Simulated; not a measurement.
Timings for Al4Te4Cl4: PBE and PBE0

Al4Te4Cl4 has 12 atoms, and is taken here with a charge of +1 and with spin multiplicity 2. A run at the PBE0-D4/def2-SVP level (248 basis functions) needed 1.7 min, on 4 threads of an Arm Neoverse V2. Every run below took under five minutes.

Neighbour distances: Al–Te 2.68 Å, Al–Cl 2.12 Å. Single points, run with an electronic-structure code. Settings: def2-SVP (248 functions); unrestricted; no search from other starts; core potential. Each one ran with 4 threads of an Arm Neoverse V2.

Method   Energy (hartree)  Wall time  Notes
PBE-D4   −3880.83936       57 s       started from an earlier run
PBE0-D4  −3881.14565       1.7 min

No ratio is drawn from the two times, since the runs differ in settings.

The PBE0-D4 run was launched with:
    dft run in.yaml --threads 4 --pin off --events-out ev --progress --plain --max-ram 6963MiB

Times are wall-clock times, each measured once on a shared host, where other jobs can slow it. The times of the program are those of a development build of December 2026. The results hold for the settings shown, and need not be converged.
